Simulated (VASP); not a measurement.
# The cost of calculations on Tl3Ga

The system is a crystal of composition Tl3Ga. A run at the r²SCAN level (4 atoms, 5×5×5 k mesh) needed 92 s in VASP, with 1 MPI rank on an Intel Xeon 6975P-C (Granite Rapids).

Cell: 4 atoms, space group Fm-3m, edges of 5.483 Å, angles of 60°, 29.15 Å³ per atom. Single points, computed with VASP 6.6.1. Settings: no spin polarisation.

| Method | Basis | k mesh | Gap (eV) | Pressure (GPa) | Wall time | Hardware | Notes |
| --- | --- | --- | --- | --- | --- | --- | --- |
| LDA | PAW (Ga_d, Tl_d), 500 eV | 5×5×5 | none | −4.1 | 19 s | 1 MPI rank, Intel Xeon | also fields on a grid |
| PBEsol | PAW (Ga_d, Tl_d), 520 eV | 6×6×6 | none | −3.3 | 37 s | 1 MPI rank, Intel Xeon Platinum 8488C (Sapphire Rapids) |  |
| r²SCAN | PAW (Ga_d, Tl_d), 550 eV | 5×5×5 | none | −1.1 | 92 s | 1 MPI rank, Intel Xeon 6975P-C (Granite Rapids) |  |

No ratio to LDA is drawn for r²SCAN, since the runs differ in hardware and settings. The time of r²SCAN includes a first step with PBE, which took 19 s. A busy host probably lengthened the run of r²SCAN.

Each step of the r²SCAN run was launched with `mpirun -np 1 vasp_std > vasp.out`.

Each time is the wall time of a single run on a shared host, where other jobs can slow it. The results hold for the settings shown, and need not be converged.
